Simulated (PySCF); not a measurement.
# What revPBE and ωB97X cost for GdH14O7

GdH14O7 has 22 atoms, and is taken here with a charge of +3 and with spin multiplicity 1. A run at the ωB97X level (201 basis functions) needed 26 s in PySCF, on 4 threads of an Arm Neoverse V2, building on an earlier run. Every run below took under a minute.

Neighbour distances: Gd–O 2.41 to 2.47 Å, O–H 0.98 to 0.99 Å. Single points with forces, run with PySCF 2.14.0. Settings: Gd lcecp-1-SVP with ECP53, O def2-SVP, H def2-SVP (201 functions); density fitting; 7 f electrons in the core, outside the multiplicity; started from an earlier run. Each run used 4 threads of an Arm Neoverse V2.

| Method | Energy (hartree) | HOMO–LUMO gap (eV) | Wall time |
| --- | --- | --- | --- |
| revPBE | −569.58078 | 5.08 | 17 s |
| TPSS | −569.75914 | 5.38 | 33 s |
| r²SCAN | −569.47673 | 5.71 | 33 s |
| ωB97X | −569.62005 | 12.66 | 26 s |

No ratio to revPBE is drawn for TPSS, r²SCAN or ωB97X, because of a start from an earlier run.

The ωB97X run was launched with `OMP_NUM_THREADS=4 python run.py`.

Each time is the wall time of a single run on a host shared with other jobs, which makes it rough. Results belong to these settings; their convergence is not shown here.
